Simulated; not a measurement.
How long does CCSDT(Q) take for GaPN?

GaPN has 3 atoms, and is taken here as neutral and with spin multiplicity 4, which need not be its ground state. A run at the CCSDT(Q)/cc-pVTZ level (107 basis functions) took 38 s, on one NVIDIA H100 GPU and 2 threads of an AMD EPYC 7R13 (Zen 3). Every run below took under five minutes.

Neighbour distances: Ga–P 2.42 Å, Ga–N 1.83 Å, P–N 1.71 Å. Single points, computed with an electronic-structure code. Settings: unrestricted.

Method    Basis                    Energy (hartree)  Correlation energy (hartree)  Wall time  Hardware                                            Notes
PBE       cc-pVDZ (59 functions)   −2320.31262       –                             8.5 s      1 thread, Arm Neoverse V2
r²SCAN    cc-pVDZ (59 functions)   −2320.75250       –                             21 s       1 thread, Arm Neoverse V2
HF        cc-pVDZ (59 functions)   −2318.31951       –                             4.4 s      1 thread, Arm Neoverse V2
B3LYP     cc-pVDZ (59 functions)   −2320.87980       –                             3.9 s      1 thread, Arm Neoverse V2
PBE0      cc-pVDZ (59 functions)   −2320.37294       –                             3.7 s      1 thread, Arm Neoverse V2
ωB97M-V   cc-pVDZ (59 functions)   −2320.67756       –                             17 s       1 thread, Arm Neoverse V2
B2PLYP    cc-pVDZ (59 functions)   −2320.21881       –                             8.5 s      1 thread, Arm Neoverse V2                           20 frozen orbitals
MP2       def2-SVP (64 functions)  −2318.36448       −0.42084                      11 s       1 thread, Arm Neoverse V2                           15 frozen orbitals; also forces
RPA@PBE   cc-pVDZ (59 functions)   −2318.76067       −0.48868                      13 s       1 thread, Arm Neoverse V2                           20 frozen orbitals
CCSD      cc-pVDZ (59 functions)   −2318.62651       −0.30701                      17 s       1 thread, Arm Neoverse V2                           20 frozen orbitals
CCSD(T)   cc-pVDZ (59 functions)   −2318.64158       −0.32207                      17 s       1 thread, Arm Neoverse V2                           20 frozen orbitals
CCSDT(Q)  cc-pVDZ (59 functions)   −2318.64549       −0.32598                      63 s       1 thread, Arm Neoverse V2                           20 frozen orbitals
CCSDT(Q)  cc-pVTZ (107 functions)  −2318.82609       −0.39987                      38 s       1 × NVIDIA H100 + 2 threads, AMD EPYC 7R13 (Zen 3)  20 frozen orbitals

No ratio to PBE/cc-pVDZ is drawn for the higher levels, because of different hardware or settings or searches for a lower state. CCSDT(Q)/cc-pVDZ lies 3.91 millihartree below CCSD(T)/cc-pVDZ. The T1 diagnostic reaches 0.059, so coupled cluster is less dependable here than usual.

The CCSDT(Q)/cc-pVTZ run was launched with:
    dft run in.yaml --threads 2 --pin off --events-out ev --progress --plain --max-ram 24576MiB --backend cuda --devices 0, --max-vram 18GiB

Times are wall-clock times, each measured once on a host shared with other jobs, which makes it rough. Other jobs may have used the GPU too. The times of the program are those of a development build of December 2026. Unless noted, its times include a search for a lower state from other starts. The results hold for the settings shown, and need not be converged.
